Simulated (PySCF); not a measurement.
What ωB97X-D and B3LYP cost for C5H7GeNSe

C5H7GeNSe (SMILES C#CC[Se][GeH2][CH2]C#N) has 15 atoms, and is taken here as neutral and with spin multiplicity 1. A run at the B3LYP/def2-SVP level (183 basis functions) took 15 s in PySCF, on 1 thread of an Arm Neoverse V1.

Neighbour distances include: Ge–Se 2.33 Å, C–Se 2.01 Å, Ge–C 2.02 Å, C–N 1.14 Å. NMR calculation with field gradients, computed with PySCF 2.14.0 (with in-house routines). Settings: 6-31G* (162 functions); density fitting. ωB97X-D took 41 s on 1 thread of an Arm Neoverse V1. Result: mean C shielding 141.4 ppm, mean H shielding 29.28 ppm, HOMO–LUMO gap 9.86 eV.

The geometry is the same as above. Single point, run with PySCF 2.14.0 (with in-house routines). Settings: def2-SVP (183 functions); density fitting. B3LYP took 15 s on 1 thread of an Arm Neoverse V1. Result: energy −4727.32206 hartree, HOMO–LUMO gap 5.84 eV, dipole 2.72 D.

Times are wall-clock times, each measured once on a shared host, where other jobs can slow it. Results belong to these settings; their convergence is not shown here.
